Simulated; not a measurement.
# The cost of calculations on C2H16Si9

C2H16Si9 has 27 atoms, and is taken here as neutral and with spin multiplicity 1. A run at the CCSD(T)/def2-TZVP level (444 basis functions) needed 49 s, on one NVIDIA H100 GPU and 4 threads of an AMD EPYC 7R13 (Zen 3). Every run below took under a minute.

Neighbour distances include: Si–Si 2.34 to 2.36 Å, Si–C 1.93 Å, C–C 1.55 Å, Si–H 1.50 Å. Single points, computed with an electronic-structure code. Each run used one NVIDIA H100 GPU and 4 threads of an AMD EPYC 7R13 (Zen 3).

| Method | Basis | Energy (hartree) | Dipole (D) | Wall time | Notes |
| --- | --- | --- | --- | --- | --- |
| LDA | def2-TZVPP | −2680.22949 | 1.65 | 14 s | also forces |
| PBE-D4 | def2-TZVPP | −2690.03087 | 1.72 | 4.3 s | also forces |
| B97M-V | def2-TZVPP | −2690.79629 | 1.96 | 11 s | also forces |
| r²SCAN-D4 | def2-TZVPP | −2691.17102 | 1.72 | 7.6 s | also forces |
| B3LYP-D4 | def2-TZVPP | −2691.68065 | 1.63 | 9.6 s | also forces |
| PBE0-D4 | def2-TZVPP | −2690.30105 | 1.67 | 9.4 s | also forces |
| ωB97M-V | def2-TZVPP | −2691.17547 | 1.62 | 14 s | also forces |
| B2PLYP | def2-TZVPP | −2690.24148 | – | 8.0 s |  |
| MP2 | def2-TZVPP | −2687.00114 | – | 20 s |  |
| CCSD(T) | def2-TZVP (444 functions) | −2687.17045 | – | 49 s |  |

No ratio to PBE-D4/def2-TZVPP is drawn for the higher levels, because of different settings or a GPU on a shared host.

Times are wall-clock times, each measured once on a host shared with other jobs, which makes it rough. Other jobs may have used the GPU too. The program was a development build of December 2026, and later builds may differ in speed. Unless noted, its times include a search for a lower state from other starts. The results hold for the settings shown, and need not be converged.
